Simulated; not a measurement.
# C2H8KNSn at 2 levels of theory: results, times and hardware

C2H8KNSn has 13 atoms, and is taken here as neutral and with spin multiplicity 1. A run at the r²SCAN-D4/def2-SVP level (132 basis functions) needed 2.8 s, on 2 threads of an Arm Neoverse V2. Every run below took under ten seconds.

Neighbour distances include: K–Sn 3.26 Å, K–N 2.69 Å, K–C 3.16 to 3.26 Å, C–N 1.26 Å. Single points, computed with an electronic-structure code. Hardware for each run: 2 threads of an Arm Neoverse V2.

| Method | Basis | Energy (hartree) | Wall time | Notes |
| --- | --- | --- | --- | --- |
| r²SCAN-D4 | def2-SVP (132 functions) | −949.74221 | 2.8 s | no search from other starts; core potential |
| HF | STO-3G (63 functions) | −6689.43467 | 0.61 s |  |

No ratio is drawn from the two times, since the runs differ in settings.

The r²SCAN-D4/def2-SVP run was launched with `dft run input.yaml --threads 2 --pin off --max-ram 4350MiB --events-out events.jsonl --progress --plain --runs-dir runs`.

Times are wall-clock times, each measured once on a shared host, where other jobs can slow it. The times of the program are those of a development build of December 2026. Unless noted, its times include a search for a lower state from other starts. Results belong to these settings; their convergence is not shown here.
